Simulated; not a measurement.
# What PBE and CCSD(T) cost for Be2Cl4

Be2Cl4 has 6 atoms, and is taken here as neutral and with spin multiplicity 1. A run at the CCSD(T)/def2-TZVPP level (206 basis functions) finished in 40 s, on 4 threads of an Intel Xeon at 2.6 GHz, building on an earlier run. Every run below took under a minute.

Neighbour distances: Be–Cl 1.84 to 2.03 Å. Single points, computed with an electronic-structure code. Settings: no search from other starts. Each run used 4 threads of an Intel Xeon at 2.6 GHz.

| Method | Basis | Energy (hartree) | Correlation energy (hartree) | HOMO–LUMO gap (eV) | Wall time | Notes |
| --- | --- | --- | --- | --- | --- | --- |
| BLYP-D4 | def2-TZVP (186 functions) | −1870.65877 | – | 6.26 | 1.2 s | started from an earlier run |
| PBE-D4 | def2-TZVP (186 functions) | −1869.85995 | – | 6.26 | 1.1 s | started from an earlier run |
| r²SCAN-D4 | def2-TZVP (186 functions) | −1870.53894 | – | 7.05 | 2.3 s | started from an earlier run |
| HF | x2c-TZVPPall (206 functions) | −1873.30688 | – | – | 2.3 s | also forces |
| B3LYP-D4 | def2-TZVP (186 functions) | −1870.75462 | – | 7.94 | 1.8 s | started from an earlier run |
| HSE06-D4 | def2-TZVP (186 functions) | −1869.98867 | – | 7.72 | 1.9 s | started from an earlier run |
| ωB97M-V | def2-TZVP (186 functions) | −1870.57915 | – | 11.70 | 4.7 s | started from an earlier run |
| B2PLYP | def2-TZVP (186 functions) | −1870.13175 | – | – | 3.0 s | 20 frozen orbitals; started from an earlier run |
| MP2 | def2-TZVP (186 functions) | −1868.53930 | −0.88103 | – | 1.4 s | 20 frozen orbitals; started from an earlier run |
| RPA@PBE | def2-TZVP (186 functions) | −1869.06886 | −1.46539 | – | 2.2 s | 20 frozen orbitals; started from an earlier run |
| CCSD(T) | def2-TZVPP (206 functions) | −1868.65999 | −1.00160 | – | 40 s | 20 frozen orbitals; started from an earlier run |

No ratio to PBE-D4/def2-TZVP is drawn for the higher levels, because of different settings or a start from an earlier run.

The CCSD(T)/def2-TZVPP run was launched with `dft run in.yaml --threads 4 --pin off --events-out ev --progress --plain --max-ram 3916MiB`.

Each time is the wall time of a single run on a shared host, where other jobs can slow it. The program was a development build of December 2026, and later builds may differ in speed. The results hold for the settings shown, and need not be converged.
